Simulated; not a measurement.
# Timings for C3H5BrGeN2: HF and r²SCAN

C3H5BrGeN2 (SMILES [GeH3][c]1c[nH]c(Br)n1) has 12 atoms, and is taken here as neutral and with spin multiplicity 1. A run at the r²SCAN-D4/def2-SVP level (159 basis functions) finished in 8.1 s, on 2 threads of an Intel Xeon at 2.5 GHz (Skylake/Cascade Lake). Every run below took under ten seconds.

Neighbour distances include: C–Br 1.87 Å, Ge–C 1.93 Å, C–N 1.30 to 1.37 Å, C–C 1.37 Å. Single points, computed with an electronic-structure code. Each one ran with 2 threads of an Intel Xeon at 2.5 GHz (Skylake/Cascade Lake).
- r²SCAN-D4 (def2-SVP, 159 functions; no search from other starts): 8.1 s; energy −4877.09550 hartree, HOMO–LUMO gap 5.36 eV
- HF (STO-3G, 66 functions): 2.7 s; energy −4819.03394 hartree

No ratio is drawn from the two times, since the runs differ in settings.

The r²SCAN-D4/def2-SVP run was launched with `dft run input.yaml --threads 2 --pin off --max-ram 5220MiB --events-out events.jsonl --progress --plain --runs-dir runs`.

Each time is the wall time of a single run on a host shared with other jobs, which makes it rough. The times of the program are those of a development build of December 2026. Unless noted, its times include a search for a lower state from other starts. Results belong to these settings; their convergence is not shown here.
